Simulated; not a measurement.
# Timings for W17Se37: PBE, HSE06 and more

The system is a supercell of composition W17Se37 with a charge of −1 per cell. A run at the HSE06 level (54 atoms, 1×1×1 shifted k mesh) needed 2.9 min, on one NVIDIA H100 GPU and 2 threads of an AMD EPYC 7R13 (Zen 3), building on an earlier run.

Cell: 54 atoms, edges of 9.750, 9.750 and 12.826 Å, angles of 90°, 90° and 120°, 19.55 Å³ per atom. Single points with forces, run with an electronic-structure code. Settings: a 1×1×1 shifted k mesh; spin-polarised; total moment held. Hardware for each run: one NVIDIA H100 GPU and 2 threads of an AMD EPYC 7R13 (Zen 3).
- PBE (plane waves to 550 eV with PAW (an earlier set)): 9.6 s; gap 0.22 eV, largest force 0.022 eV/Å, net moment 1.00 μB
- r²SCAN (plane waves to 500 eV with PAW (an earlier set)): 13 s; gap 0.42 eV, largest force 0.434 eV/Å, net moment 1.00 μB
- HSE06 (plane waves to 420 eV with PAW (an earlier set); started from an earlier run; also populations, field gradients and analysis of states): 2.9 min; largest force 0.620 eV/Å

No ratio to PBE is drawn for r²SCAN or HSE06, since the runs differ in settings. At one k point in this cell, the results of HSE06 may be off.

Times are wall-clock times, each measured once on a shared host, where other jobs can slow it. Other jobs may have used the GPU too. The times of the program are those of a development build of December 2026. With spin, its times can include a search for a lower state. Gaps lie between the cell's highest filled and lowest empty level on the k mesh. The 1×1×1 mesh is coarse, and a denser one would cost more. Results belong to these settings; their convergence is not shown here.
